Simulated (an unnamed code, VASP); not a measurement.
# The cost of calculations on PdSe2O5

The system is a crystal of composition PdSe2O5. A run at the HSE06 level (16 atoms, 2×2×2 k mesh) finished in 14 min in VASP, on one NVIDIA H100 GPU and 4 MPI ranks on an AMD EPYC 7R13 (Zen 3).

Cell: 16 atoms, space group C2/c, edges of 6.822, 6.822 and 7.223 Å, angles of 105.5°, 105.5° and 49.2°, 15.20 Å³ per atom. Single points with forces and stress, run with VASP 6.6.1. Settings: a 2×2×2 k mesh; no spin polarisation.

| Method | Basis | Gap (eV) | Pressure (GPa) | Largest force (eV/Å) | Wall time | Hardware | Notes |
| --- | --- | --- | --- | --- | --- | --- | --- |
| r²SCAN | PAW (O, Pd, Se), 660 eV | 1.28 | 0.6 | 0.378 | 15 min | 1 MPI rank, AMD EPYC 7R13 (Zen 3) |  |
| HSE06 | PAW (O, Pd, Se), 520 eV | 2.90 | −1.0 | 0.415 | 14 min | 1 × NVIDIA H100 + 4 MPI ranks, AMD EPYC 7R13 (Zen 3) | PRECFOCK = Fast |
| PBE0 | PAW (O, Pd, Se), 520 eV | 3.70 | −1.1 | 0.410 | 20 min | 1 × NVIDIA H100 + 4 MPI ranks, AMD EPYC 7R13 (Zen 3) | PRECFOCK = Fast |

No ratio to r²SCAN is drawn for HSE06 or PBE0, since the runs differ in hardware and settings. The times of r²SCAN, HSE06 and PBE0 include a first step with PBE, which took 3.8 min, 2.2 min and 2.1 min. A busy host probably lengthened the runs of r²SCAN, HSE06 and PBE0.

Starting cell: 16 atoms, space group C2/c, edges of 6.700, 6.700 and 7.200 Å, angles of 106.2°, 106.2° and 48.9°, 14.49 Å³ per atom. Relaxation of cell and atoms, run with the unnamed code. Settings: plane waves to 500 eV with PAW (an earlier set); a 2×2×2 k mesh; no spin polarisation; r²SCAN. Result: relaxed volume 15.20 Å³/atom, gap 1.31 eV.

Each step of the HSE06 run was launched with `mpirun -np 4 vasp_std > vasp.out`.

Times are wall-clock times, each measured once on a shared host, where other jobs can slow it. Other jobs may have used the GPU too. Gaps are read on the k mesh, which can miss the band edges. Results belong to these settings; their convergence is not shown here.
